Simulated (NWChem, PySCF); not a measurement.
# SiHOBr2: results and run times by method

SiHOBr2 (SMILES O[Si](Br)Br) has 5 atoms, and is taken here as neutral and with spin multiplicity 2. A run at the B2PLYP/cc-pVDZ level (91 basis functions) finished in 1.9 min in PySCF, on 1 thread of an Intel Xeon Platinum 8259CL (Cascade Lake).

Neighbour distances: Si–Br 2.21 to 2.23 Å, Si–O 1.63 Å, O–H 0.96 Å. Single points with forces, computed with NWChem 7.3.0. Settings: unrestricted. Each one ran with 1 thread of an AMD EPYC 7R43 (Zen 3).
- HF (3-21G, 68 functions): energy −5482.59411 hartree, dipole 2.83 D
- B3LYP (6-31G*, 106 functions; Cartesian functions): energy −5513.16893 hartree, dipole 2.05 D

Another geometry was used too. Neighbour distances: Si–Br 2.21 to 2.23 Å, Si–O 1.63 Å. No bond of normal length joins SiOBr2 and H, which come within 1.73 Å. The geometry need not be a minimum. Single points, run with PySCF 2.14.0. Settings: unrestricted. Each run used 1 thread of an Intel Xeon Platinum 8259CL (Cascade Lake).
- B3LYP (6-31G*, 98 functions): 2.0 min; energy −5513.01907 hartree, dipole 1.81 D
- B2PLYP (cc-pVDZ, 91 functions; 24 frozen orbitals): 1.9 min; energy −5512.47987 hartree

No cost ratio is given, since the runs differ in settings.

The B2PLYP/cc-pVDZ run was launched with `OMP_NUM_THREADS=1 python calc.py`.

Times are wall-clock times, each measured once on a host shared with other jobs, which makes it rough. Results belong to these settings; their convergence is not shown here.
